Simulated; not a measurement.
# What r²SCANh and PBE0 cost for CH6OSZn

CH6OSZn has 10 atoms, and is taken here as neutral and with spin multiplicity 1. A geometry optimisation at the PBE0/def2-SVP level (107 basis functions) took 83 s, on 2 threads of an Arm Neoverse V2. Every run below took under five minutes.

Neighbour distances at the start include: Zn–S 2.24 Å, Zn–O 1.76 Å, S–H 1.35 Å, O–H 0.96 Å. No bond of normal length joins ZnH2SO and CH4, which come within 2.45 Å. Geometry optimisation, computed with an electronic-structure code. Settings: def2-SVP (107 functions). r²SCANh took 53 s on 4 threads of an Arm Neoverse N1. Result: energy −2293.97702 hartree, dipole 1.34 D.

Neighbour distances at the start include: Zn–S 2.24 Å, Zn–O 1.77 Å, S–H 1.36 Å, O–H 0.96 Å. No bond of normal length joins ZnH2SO and CH4, which come within 2.62 Å. Geometry optimisation, computed with an electronic-structure code. Settings: def2-SVP (107 functions). PBE0 took 83 s on 2 threads of an Arm Neoverse V2. Result: energy −2293.58131 hartree, dipole 1.95 D.

The PBE0 run was launched with `dft run input.yaml --threads 2 --pin off --max-ram 3072MiB --backend cpu --events-out ev --progress --plain --runs-dir out`.

Times are wall-clock times, each measured once on a shared host, where other jobs can slow it. The times of the program are those of a development build of December 2026. Unless noted, its times include a search for a lower state from other starts. The results hold for the settings shown, and need not be converged.
